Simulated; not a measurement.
# Ti36N36 at 3 levels of theory: results, times and hardware

The system is a slab of composition Ti36N36. A run at the r²SCAN level (72 atoms, 4×4×1 k mesh) needed 2.7 min, on 8 threads of an Intel Xeon Platinum 8488C (Sapphire Rapids).

Cell: 72 atoms, edges of 8.994, 8.994 and 21.860 Å, angles of 90°. Single points with forces, run with an electronic-structure code. Settings: a 4×4×1 k mesh; no spin polarisation. Each one ran with 8 threads of an Intel Xeon Platinum 8488C (Sapphire Rapids).

| Method | Basis | Gap (eV) | Largest force (eV/Å) | Wall time |
| --- | --- | --- | --- | --- |
| PBE | PAW, 420 eV | none | 1.984 | 93 s |
| PBEsol | PAW, 420 eV | none | 2.301 | 99 s |
| r²SCAN | PAW, 500 eV | none | 2.097 | 2.7 min |

No ratio to PBE is drawn for r²SCAN, since the runs differ in settings. The forces show that the atoms are well away from equilibrium.

The r²SCAN run was launched with `dft run input.yaml --threads 8 --pin off --max-ram 15360MiB --backend cpu --events-out ev --progress --plain --runs-dir out`.

Each time is the wall time of a single run on a shared host, where other jobs can slow it. The program was a development build of December 2026, and later builds may differ in speed. Results belong to these settings; their convergence is not shown here.
